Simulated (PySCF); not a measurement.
# What LDA and ωB97X-D cost for C4H9ClSi

C4H9ClSi (SMILES CC([SiH3])C=CCl) has 15 atoms, and is taken here as neutral and with spin multiplicity 1. An NMR calculation at the ωB97X-D/pcSseg-1 level (161 basis functions) needed 56 s in PySCF, on 1 thread of an AMD EPYC. Every run below took under a minute.

Neighbour distances include: C–Cl 1.73 Å, Si–C 1.91 Å, C–C 1.34 to 1.52 Å, Si–H 1.49 to 1.50 Å. NMR calculations, computed with PySCF 2.14.0 (with in-house routines). Settings: pcSseg-1 (161 functions); density fitting. Each one ran with 1 thread of an AMD EPYC.
- LDA: 36 s; mean C shielding 100.8 ppm, mean H shielding 27.48 ppm, HOMO–LUMO gap 4.67 eV
- ωB97X-D (continuum solvent, chloroform): 56 s; mean C shielding 107.3 ppm, mean H shielding 28.13 ppm, HOMO–LUMO gap 10.44 eV

No cost ratio is given, since the runs differ in settings.

Each time is the wall time of a single run on a shared host, where other jobs can slow it. Results belong to these settings; their convergence is not shown here.
